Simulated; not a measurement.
The cost of calculations on Be2ZnSe3

The system is a crystal of composition Be2ZnSe3. A run at the r²SCAN level (6 atoms, 8×8×8 k mesh) took 27 s, on 1 thread of an Intel Xeon 6975P-C (Granite Rapids), building on an earlier run.

Cell: 6 atoms, space group I-4m2, edges of 8.556 Å, angles of 154.5°, 154.5° and 36.4°, 19.30 Å³ per atom. Single points, computed with an electronic-structure code. Settings: an 8×8×8 k mesh; no spin polarisation. Each run used 1 thread of an Intel Xeon 6975P-C (Granite Rapids).

Method  Basis        Gap (eV)  Pressure (GPa)  Largest force (eV/Å)  Wall time  Notes
LDA     PAW, 420 eV  2.46      −4.7            0.199                 1.9 min    also forces, stress, bands on a path, DOS, Bader charges, populations and fields on a grid
PBE     PAW, 420 eV  2.65      –               –                     14 s       started from an earlier run; also analysis of states
r²SCAN  PAW, 500 eV  3.11      –               –                     27 s       started from an earlier run; also analysis of states

No ratio to PBE is drawn for r²SCAN, since the runs differ in settings.

The r²SCAN run was launched with:
    dft run input.yaml --threads 1 --pin off --max-ram 2560MiB --backend cpu --events-out ev --progress --plain --runs-dir out

Times are wall-clock times, each measured once on a host shared with other jobs, which makes it rough. The program was a development build of December 2026, and later builds may differ in speed. Gaps are read on the k mesh, which can miss the band edges. Results belong to these settings; their convergence is not shown here.
